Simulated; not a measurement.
# What PBE and PBE0 cost for C15H11N3S2

C15H11N3S2 has 31 atoms, and is taken here with a charge of −1 and with spin multiplicity 2. A run at the PBE0-D4/def2-TZVP level (698 basis functions) finished in 13 s, on one NVIDIA H100 GPU and 2 threads of an AMD EPYC 7R13 (Zen 3). Every run below took under a minute.

Neighbour distances include: C–S 1.77 Å, C–N 1.33 to 1.35 Å, C–C 1.39 to 1.48 Å, S–H 1.36 Å. Single points, run with an electronic-structure code. Settings: def2-TZVP (698 functions); unrestricted; no search from other starts; density fitting. Each one ran with one NVIDIA H100 GPU and 2 threads of an AMD EPYC 7R13 (Zen 3).

| Method | Energy (hartree) | Wall time | Notes |
| --- | --- | --- | --- |
| PBE-D4 | −1537.98742 | 12 s | started from an earlier run |
| PBE0-D4 | −1538.07379 | 13 s |  |

No cost ratio is given, since the runs differ in settings. The highest filled level lies above zero in at least one run, where the extra charge is then held only by the finite basis.

The PBE0-D4 run was launched with `dft run in.yaml --threads 2 --pin off --events-out ev --progress --plain --max-ram 32768MiB --backend cuda --devices 0, --max-vram 18GiB`.

Each time is the wall time of a single run on a host shared with other jobs, which makes it rough. Other jobs may have used the GPU too. The program was a development build of December 2026, and later builds may differ in speed. The results hold for the settings shown, and need not be converged.
